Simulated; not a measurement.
# KH2Cl3: results and run times by method

The system is a periodic cell of composition KH2Cl3. A run at the r²SCAN level (6 atoms, 6×6×4 k mesh) needed 34 s, on 1 thread of an Intel Xeon Platinum 8488C (Sapphire Rapids). Every run below took under five minutes.

Cell: 6 atoms, space group P1, edges of 4.978, 5.291 and 7.865 Å, angles of 96.5°, 100.9° and 113.9°, 30.30 Å³ per atom. Single points with forces and stress, run with an electronic-structure code. Settings: a 6×6×4 k mesh; no spin polarisation. Each one ran with 1 thread of an Intel Xeon Platinum 8488C (Sapphire Rapids).
- PBE (plane waves to 420 eV with PAW; also bands on a path, DOS, Bader charges and populations): 2.6 min; gap 5.35 eV, pressure 0.0 GPa, largest force 0.006 eV/Å
- r²SCAN (plane waves to 500 eV with PAW): 34 s; gap 6.04 eV, pressure −0.6 GPa, largest force 0.277 eV/Å

No cost ratio is given, since the runs differ in settings.

The r²SCAN run was launched with `dft run input.yaml --threads 1 --pin off --max-ram 2560MiB --backend cpu --events-out ev --progress --plain --runs-dir out`.

Each time is the wall time of a single run on a shared host, where other jobs can slow it. The program was a development build of December 2026, and later builds may differ in speed. Gaps are read on the k mesh, which can miss the band edges. Results belong to these settings; their convergence is not shown here.
